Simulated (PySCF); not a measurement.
# PbN3H6 at 4 levels of theory: results, times and hardware

PbN3H6 has 10 atoms, and is taken here with a charge of −1 and with spin multiplicity 1. A run at the PBE0 level (98 basis functions) took 2.6 s in PySCF, on 2 threads of an AMD EPYC 9R45 (Zen 5), building on an earlier run. Every run below took under ten seconds.

Neighbour distances: Pb–N 2.26 to 2.32 Å, N–H 1.02 to 1.03 Å. Single points with forces, computed with PySCF 2.14.0. Settings: Pb def2-SVP with ECP60, N def2-SVP, H def2-SVP (98 functions); density fitting; started from an earlier run. Each one ran with 2 threads of an AMD EPYC 9R45 (Zen 5).

| Method | Energy (hartree) | HOMO–LUMO gap (eV) | Wall time |
| --- | --- | --- | --- |
| BP86 | −360.78122 | 3.77 | 3.0 s |
| M06-L | −360.72341 | 4.35 | 4.5 s |
| PBE0 | −360.42101 | 5.82 | 2.6 s |
| TPSSh | −360.56156 | 4.76 | 4.3 s |

No ratio to BP86 is drawn for M06-L, PBE0 or TPSSh, because of a start from an earlier run. The highest filled level lies above zero in at least one run, where the extra charge is then held only by the finite basis.

The PBE0 run was launched with `OMP_NUM_THREADS=2 python run.py`.

Times are wall-clock times, each measured once on a host shared with other jobs, which makes it rough. The results hold for the settings shown, and need not be converged.
